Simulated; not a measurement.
# C2H6BGaO: results and run times by method

C2H6BGaO (SMILES [CH3][Ga]1[BH]O[CH2]1) has 11 atoms, and is taken here as neutral and with spin multiplicity 1. A run at the CCSD(T)/def2-TZVPP level (256 basis functions) finished in 4.2 min, on 4 threads of an Arm Neoverse V1.

Neighbour distances include: Ga–C 1.96 to 2.05 Å, Ga–B 2.12 Å, C–O 1.47 Å, B–O 1.35 Å. Single points, run with an electronic-structure code. Each run used 4 threads of an Arm Neoverse V1.

| Method | Basis | Energy (hartree) | Correlation energy (hartree) | HOMO–LUMO gap (eV) | Dipole (D) | Wall time | Notes |
| --- | --- | --- | --- | --- | --- | --- | --- |
| LDA | def2-TZVPP (256 functions) | −2100.20622 | – | 2.54 | – | 1.4 s |  |
| BLYP-D4 | def2-TZVPP (256 functions) | −2104.82348 | – | 2.65 | – | 2.5 s |  |
| B97M-V | def2-TZVPP (256 functions) | −2104.42262 | – | 3.01 | – | 12 s |  |
| r²SCAN-D4 | def2-TZVPP (256 functions) | −2104.69040 | – | 3.06 | 2.06 | 5.5 s | also forces |
| HSE06-D4 | def2-TZVPP (256 functions) | −2104.33140 | – | 3.82 | – | 3.7 s |  |
| PBE0-D4 | def2-TZVPP (256 functions) | −2104.34243 | – | 4.60 | – | 3.4 s |  |
| ωB97X-V | def2-TZVPP (256 functions) | −2104.57372 | – | 8.87 | – | 9.0 s |  |
| PBE-QIDH | def2-TZVPP (256 functions) | −2103.97100 | – | – | – | 6.5 s | 13 frozen orbitals |
| MP2 | def2-QZVPP (497 functions) | −2103.31862 | −1.19932 | – | – | 30 s | 13 frozen orbitals |
| RPA@PBE | def2-TZVPP (256 functions) | −2103.46191 | −1.46144 | – | – | 7.5 s | 13 frozen orbitals |
| CCSD(T) | def2-TZVPP (256 functions) | −2103.04431 | −0.97315 | – | – | 4.2 min | 13 frozen orbitals |

On like hardware and at like settings, PBE-QIDH/def2-TZVPP took about 4.8 times as long as LDA/def2-TZVPP, RPA@PBE/def2-TZVPP about 5.6 times and CCSD(T)/def2-TZVPP about 190 times. No ratio to LDA/def2-TZVPP is drawn for r²SCAN-D4/def2-TZVPP or MP2/def2-QZVPP, since the runs differ in settings.

The CCSD(T)/def2-TZVPP run was launched with `dft run in.yaml --threads 4 --pin off --events-out ev --progress --plain --max-ram 10444MiB`.

Each time is the wall time of a single run on a host shared with other jobs, which makes it rough. The times of the program are those of a development build of December 2026. Unless noted, its times include a search for a lower state from other starts. The results hold for the settings shown, and need not be converged.
